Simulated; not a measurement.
# The cost of calculations on Ge

The system is a crystal of composition Ge. A run at the r²SCAN level (8 atoms, 8×8×6 k mesh) finished in 8.4 min, on 1 thread of an Arm Neoverse V2.

Cell: 8 atoms, space group Cmce, edges of 5.386, 5.386 and 7.066 Å, angles of 90°, 90° and 98.4°, 25.35 Å³ per atom. Single points with forces and stress, run with an electronic-structure code. Settings: no spin polarisation.

| Method | Basis | k mesh | Gap (eV) | Pressure (GPa) | Largest force (eV/Å) | Wall time | Hardware | Notes |
| --- | --- | --- | --- | --- | --- | --- | --- | --- |
| PBE | PAW, 420 eV | 4×4×4 | none | 0.1 | 0.016 | 5.5 s | 4 threads, Arm Neoverse V1 |  |
| PBEsol | PAW, 420 eV | 8×8×6 | none | −2.5 | 0.028 | 1.8 min | 4 threads, Arm Neoverse V1 | also bands on a path, DOS, Bader charges, populations and fields on a grid |
| r²SCAN | PAW, 500 eV | 8×8×6 | none | −2.6 | 0.009 | 8.4 min | 1 thread, Arm Neoverse V2 | also bands on a path, DOS, Bader charges, populations and fields on a grid |

No ratio to PBE is drawn for r²SCAN, since the runs differ in hardware and settings.

The r²SCAN run was launched with `dft run input.yaml --threads 1 --pin off --max-ram 2560MiB --backend cpu --events-out ev --progress --plain --runs-dir out`.

Times are wall-clock times, each measured once on a shared host, where other jobs can slow it. The program was a development build of December 2026, and later builds may differ in speed. Results belong to these settings; their convergence is not shown here.
